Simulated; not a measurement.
# The cost of calculations on C3H5GaMg

C3H5GaMg (SMILES [MgH][C]12[CH2][Ga]1[CH2]2) has 10 atoms, and is taken here as neutral and with spin multiplicity 1. A run at the r²SCAN-D4/def2-SVP level (117 basis functions) finished in 4.2 s, on 2 threads of an Intel Xeon at 2.5 GHz (Skylake/Cascade Lake). Every run below took under ten seconds.

Neighbour distances include: Ga–C 2.31 to 2.39 Å, Mg–C 2.05 Å, C–C 1.40 to 1.41 Å, Mg–H 1.69 Å. Single points, computed with an electronic-structure code. Each run used 2 threads of an Intel Xeon at 2.5 GHz (Skylake/Cascade Lake).
- r²SCAN-D4 (def2-SVP, 117 functions; no search from other starts): 4.2 s; energy −2241.66735 hartree, HOMO–LUMO gap 2.91 eV
- HF (STO-3G, 47 functions): 4.2 s; energy −2212.97377 hartree

No ratio is drawn from the two times, since the runs differ in settings.

The r²SCAN-D4/def2-SVP run was launched with `dft run input.yaml --threads 2 --pin off --max-ram 4350MiB --events-out events.jsonl --progress --plain --runs-dir runs`.

Each time is the wall time of a single run on a shared host, where other jobs can slow it. The times of the program are those of a development build of December 2026. Unless noted, its times include a search for a lower state from other starts. The results hold for the settings shown, and need not be converged.
